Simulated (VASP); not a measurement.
# The cost of calculations on NdO

The system is a crystal of composition NdO. A run at the r²SCAN level (2 atoms, 7×7×6 k mesh) needed 4.3 min in VASP, with 1 MPI rank on an AMD EPYC 7R43 (Zen 3).

Cell: 2 atoms, space group P-6m2, edges of 3.173, 3.173 and 3.097 Å, angles of 90°, 90° and 120°, 13.50 Å³ per atom. Single points with forces, stress and populations, computed with VASP 6.6.1. Settings: plane waves to 520 eV with PAW (Nd, O); spin-polarised.
- LDA+U (7×7×6 mesh; U = 3 eV on Nd): 22 s with 1 MPI rank on an Intel Xeon 6975P-C (Granite Rapids); no gap, pressure 21.8 GPa, net moment 3.49 μB
- PBE (7×7×7 mesh; also bands on a path): 2.6 min with 1 MPI rank on an Intel Xeon Platinum 8259CL (Cascade Lake); no gap, pressure 28.8 GPa, net moment 3.76 μB
- r²SCAN (7×7×6 mesh; total moment held; also fields on a grid): 4.3 min with 1 MPI rank on an AMD EPYC 7R43 (Zen 3); pressure 29.3 GPa, net moment 3.00 μB

No ratio to PBE is drawn for r²SCAN, since the runs differ in hardware and settings.

The r²SCAN run was launched with `mpirun -np 1 vasp_std > vasp.out`.

Times are wall-clock times, each measured once on a host shared with other jobs, which makes it rough. Some runs may not have reached the lowest state. Results belong to these settings; their convergence is not shown here.
